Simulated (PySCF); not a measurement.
# C3H5NO: results and run times by method

C3H5NO (SMILES C=CNC=O) has 10 atoms, and is taken here as neutral and with spin multiplicity 1. A run at the MP2/6-311G** level (120 basis functions) needed 47 s in PySCF, on 1 thread of an Intel Xeon at 2.7 GHz. Every run below took under a minute.

Neighbour distances include: C–O 1.20 Å, C–N 1.36 to 1.39 Å, C–C 1.32 Å, N–H 1.01 Å. Single points with forces, computed with PySCF 2.14.0. Hardware for each run: 1 thread of an Intel Xeon at 2.7 GHz.

| Method | Basis | Energy (hartree) | Correlation energy (hartree) | HOMO–LUMO gap (eV) | Dipole (D) | Wall time | Notes |
| --- | --- | --- | --- | --- | --- | --- | --- |
| PBE | 3-21G (55 functions) | −245.62482 | – | 4.57 | 3.07 | 24 s |  |
| HF | def2-SVP (95 functions) | −245.63052 | – | 13.28 | 3.66 | 14 s |  |
| B3LYP | 6-31G* (85 functions) | −247.28536 | – | 6.20 | 3.32 | 36 s | Cartesian functions |
| PBE0 | def2-SVP (95 functions) | −246.82554 | – | 6.61 | 3.36 | 45 s |  |
| MP2 | 6-311G** (120 functions) | −246.66081 | −0.78431 | – | – | 47 s | 5 frozen orbitals |

With matching settings and hardware, PBE0/def2-SVP took about 3.2 times as long as HF/def2-SVP. No ratio to HF/def2-SVP is drawn for B3LYP/6-31G* or MP2/6-311G**, since the runs differ in settings.

The MP2/6-311G** run was launched with `OMP_NUM_THREADS=1 python job.py`.

Each time is the wall time of a single run on a host shared with other jobs, which makes it rough. Results belong to these settings; their convergence is not shown here.
